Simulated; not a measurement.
# MoB107N108 at 2 levels of theory: results, times and hardware

The system is a supercell of composition MoB107N108 with a charge of −1 per cell. A run at the HSE06 level (216 atoms, 1×1×1 shifted k mesh) finished in 61 s, on one NVIDIA GB200 GPU and 8 threads of an Arm Neoverse V2. Every run below took under five minutes.

Cell: 216 atoms, edges of 10.817 Å, angles of 90°, 5.86 Å³ per atom. Single point with forces, populations and analysis of states, run with an electronic-structure code. Settings: plane waves to 420 eV with PAW; a 1×1×1 shifted k mesh; no spin polarisation; symmetry off. HSE06 took 61 s on one NVIDIA GB200 GPU and 8 threads of an Arm Neoverse V2. Result: gap 1.65 eV, largest force 0.563 eV/Å.

The forces show that the atoms are well away from equilibrium.

Starting cell: 216 atoms, edges of 10.817 Å, angles of 90°, 5.86 Å³ per atom. Its atoms' positions may differ from those above. Relaxation of the atoms, computed with an electronic-structure code. Further output: populations. Settings: plane waves to 420 eV with PAW; a 1×1×1 shifted k mesh; no spin polarisation; symmetry off. PBEsol took 14 s on one NVIDIA GB200 GPU and 8 threads of an Arm Neoverse V2. Result: gap 0.54 eV.

The HSE06 run was launched with `dft run in.yaml --threads 8 --pin off --max-ram 118750MiB --runs-dir r --events-out ev --progress --plain --backend cuda --devices 0, --max-vram 170GiB`.

Each time is the wall time of a single run on a shared host, where other jobs can slow it. Other jobs may have used the GPU too. The times of the program are those of a development build of December 2026. Gaps lie between the cell's highest filled and lowest empty level on the k mesh. The results hold for the settings shown, and need not be converged.
